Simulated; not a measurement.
# What HF and r²SCAN cost for C4H6BFGe

C4H6BFGe (SMILES FC1=C[C]([GeH3])=CB1) has 13 atoms, and is taken here as neutral and with spin multiplicity 1. A run at the r²SCAN-D4/def2-SVP level (146 basis functions) finished in 4.8 s, on 2 threads of an Arm Neoverse V1. Every run below took under ten seconds.

Neighbour distances include: Ge–C 1.94 Å, C–F 1.35 Å, C–C 1.33 to 1.49 Å, B–C 1.56 to 1.58 Å. Single points, computed with an electronic-structure code. Each run used 2 threads of an Arm Neoverse V1.

| Method | Basis | Energy (hartree) | HOMO–LUMO gap (eV) | Wall time | Notes |
| --- | --- | --- | --- | --- | --- |
| r²SCAN-D4 | def2-SVP (146 functions) | −2357.01274 | 1.61 | 4.8 s | no search from other starts |
| HF | STO-3G (54 functions) | −2327.22856 | – | 0.51 s |  |

No cost ratio is given, since the runs differ in settings.

The r²SCAN-D4/def2-SVP run was launched with `dft run input.yaml --threads 2 --pin off --max-ram 5220MiB --events-out events.jsonl --progress --plain --runs-dir runs`.

Times are wall-clock times, each measured once on a shared host, where other jobs can slow it. The program was a development build of December 2026, and later builds may differ in speed. Unless noted, its times include a search for a lower state from other starts. The results hold for the settings shown, and need not be converged.
